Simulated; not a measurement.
# How long does CCSD(T) take for CH3ClSiSn?

CH3ClSiSn (SMILES C[Si](Cl)=[Sn]) has 7 atoms, and is taken here as neutral and with spin multiplicity 1. A run at the CCSD(T)/def2-SVP level (91 basis functions) took 15 s, on 1 thread of an Arm Neoverse V1. Every run below took under a minute.

Neighbour distances: Sn–Si 2.48 Å, Si–Cl 2.11 Å, Si–C 1.89 Å, C–H 1.10 Å. Single points, run with an electronic-structure code. Settings: core potential. Each one ran with 1 thread of an Arm Neoverse V1.
- MP2 (def2-TZVPP, 207 functions; 15 frozen orbitals): 17 s; energy −1002.22968 hartree, correlation energy −0.77759 hartree
- CCSD(T) (def2-SVP, 91 functions; 15 frozen orbitals): 15 s; energy −1001.65768 hartree, correlation energy −0.51784 hartree

No ratio is drawn from the two times, since the runs differ in settings.

Another geometry was used too. Neighbour distances: Sn–Si 2.43 Å, Si–Cl 2.06 Å, Si–C 1.91 Å, C–H 1.09 Å. Single point, computed with an electronic-structure code. Settings: def2-SVP (91 functions); no search from other starts; core potential. r²SCAN-D4 took 3.6 s on 1 thread of an Arm Neoverse V1. Result: energy −1003.65103 hartree.

The CCSD(T)/def2-SVP run was launched with `dft run input.yaml --threads 1 --pin off --max-ram 2610MiB --events-out events.jsonl --progress --plain --runs-dir runs`.

Each time is the wall time of a single run on a shared host, where other jobs can slow it. The times of the program are those of a development build of December 2026. Unless noted, its times include a search for a lower state from other starts. The results hold for the settings shown, and need not be converged.
